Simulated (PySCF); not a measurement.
# C4H6N2O: results and run times by method

C4H6N2O (SMILES [H]N=CC=CNC=O) has 13 atoms, and is taken here as neutral and with spin multiplicity 1. A TDDFT calculation at the PBE0/def2-SVPD level (191 basis functions) needed 45 s in PySCF, on 1 thread of an Arm Neoverse N1. Every run below took under a minute.

Neighbour distances include: C–O 1.20 Å, C–N 1.26 to 1.38 Å, C–C 1.34 to 1.44 Å, N–H 1.01 to 1.02 Å. TDDFT calculations with polarisability, run with PySCF 2.14.0 (with in-house routines). Settings: density fitting.
- BLYP (def2-TZVP, 253 functions; 6 singlets and 5 triplets): 47 s on 1 thread of an Arm Neoverse V1; lowest singlet excitation 3.84 eV, HOMO–LUMO gap 3.54 eV
- PBE0 (def2-SVPD, 191 functions; 6 singlets and 2 triplets; also fields on a grid): 45 s on 1 thread of an Arm Neoverse N1; lowest singlet excitation 4.50 eV, HOMO–LUMO gap 5.46 eV

No ratio is drawn from the two times, since the runs differ in hardware and settings.

Each time is the wall time of a single run on a host shared with other jobs, which makes it rough. The results hold for the settings shown, and need not be converged.
